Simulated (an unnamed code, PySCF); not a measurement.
# The cost of calculations on C5H6F3P

C5H6F3P (SMILES C=C(C)P=CC(F)(F)F) has 15 atoms, and is taken here as neutral and with spin multiplicity 1.

Neighbour distances: C–P 1.68 to 1.83 Å, C–F 1.34 to 1.35 Å, C–C 1.34 to 1.49 Å, C–H 1.08 to 1.09 Å. Single points, computed with the unnamed code. Hardware for each run: 4 threads of an Arm Neoverse V2.
- r²SCAN-D4 (def2-SVP, 160 functions; no search from other starts): 2.0 s; energy −834.23834 hartree
- HF (STO-3G, 55 functions): 0.22 s; energy −821.46879 hartree

No ratio is drawn from the two times, since the runs differ in settings.

Another geometry was used too. Neighbour distances: C–P 1.67 to 1.84 Å, C–F 1.34 to 1.35 Å, C–C 1.32 to 1.50 Å, C–H 1.08 to 1.09 Å. NMR calculation with field gradients, run with PySCF 2.14.0 (with in-house routines). Settings: pcSseg-1 (190 functions); density fitting; PBE0. Result: mean C shielding 61.0 ppm, mean H shielding 27.24 ppm, HOMO–LUMO gap 5.10 eV.

The r²SCAN-D4/def2-SVP run was launched with `dft run input.yaml --threads 4 --pin off --max-ram 7830MiB --events-out events.jsonl --progress --plain --runs-dir runs`.

Times are wall-clock times, each measured once on a host shared with other jobs, which makes it rough. The times of the unnamed code are those of a development build of December 2026. Unless noted, its times include a search for a lower state from other starts. Results belong to these settings; their convergence is not shown here.
